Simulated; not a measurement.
The cost of calculations on MgNH2F

MgNH2F (SMILES [NH2][Mg][F]) has 5 atoms, and is taken here as neutral and with spin multiplicity 3, which need not be its ground state. A run at the CCSD(T)/def2-TZVP level (106 basis functions) finished in 2.3 min, on 1 thread of an Arm Neoverse V2. Every run below took under five minutes.

Neighbour distances: Mg–F 1.76 Å, Mg–N 1.88 Å, N–H 1.01 Å. Single points, computed with an electronic-structure code. Settings: def2-TZVP (106 functions); unrestricted. Each run used 1 thread of an Arm Neoverse V2.

Method   Energy (hartree)  Correlation energy (hartree)  Wall time  Notes
PBE      −355.60146        –                             14 s
SVWN5    −353.84553        –                             9.3 s
r²SCAN   −355.79197        –                             17 s
HF       −354.70250        –                             3.9 s
B3LYP    −355.91428        –                             8.4 s
PBE0     −355.62139        –                             8.4 s
MP2      −355.32755        −0.62505                      5.7 s      3 frozen orbitals
CCSD(T)  −355.36419        −0.66170                      2.3 min    3 frozen orbitals

No ratio to PBE is drawn for the higher levels, because of different settings or searches for a lower state. MP2 gives 94 % of the correlation energy of CCSD(T).

The CCSD(T) run was launched with:
    dft run in.yaml --threads 1 --pin off --max-ram 2610MiB --events-out events.jsonl --progress --plain --runs-dir runs

Each time is the wall time of a single run on a host shared with other jobs, which makes it rough. The program was a development build of December 2026, and later builds may differ in speed. Unless noted, its times include a search for a lower state from other starts. The results hold for the settings shown, and need not be converged.
